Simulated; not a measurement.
# Timings for GaGeSiH4: HF and r²SCAN

GaGeSiH4 (SMILES [SiH2-][Ga+][GeH2]) has 7 atoms, and is taken here as neutral and with spin multiplicity 2. A run at the r²SCAN-D4/def2-SVP level (102 basis functions) needed 3.6 s, on 2 threads of an Arm Neoverse V2.

Neighbour distances: Ga–Ge 2.49 Å, Ga–Si 2.46 Å, Ge–H 1.65 to 1.66 Å, Si–H 1.52 Å. Single points, run with an electronic-structure code. Settings: unrestricted. Hardware for each run: 2 threads of an Arm Neoverse V2.
- r²SCAN-D4 (def2-SVP, 102 functions; no search from other starts): 3.6 s; energy −4293.03686 hartree
- HF (STO-3G, 49 functions): 9.0 s; energy −4240.53003 hartree

No cost ratio is given, since the runs differ in settings. ⟨S²⟩ of the unrestricted determinant reaches 1.65, against 0.75 for a pure spin state.

The r²SCAN-D4/def2-SVP run was launched with `dft run input.yaml --threads 2 --pin off --max-ram 4350MiB --events-out events.jsonl --progress --plain --runs-dir runs`.

Each time is the wall time of a single run on a host shared with other jobs, which makes it rough. The times of the program are those of a development build of December 2026. Unless noted, its times include a search for a lower state from other starts. Results belong to these settings; their convergence is not shown here.
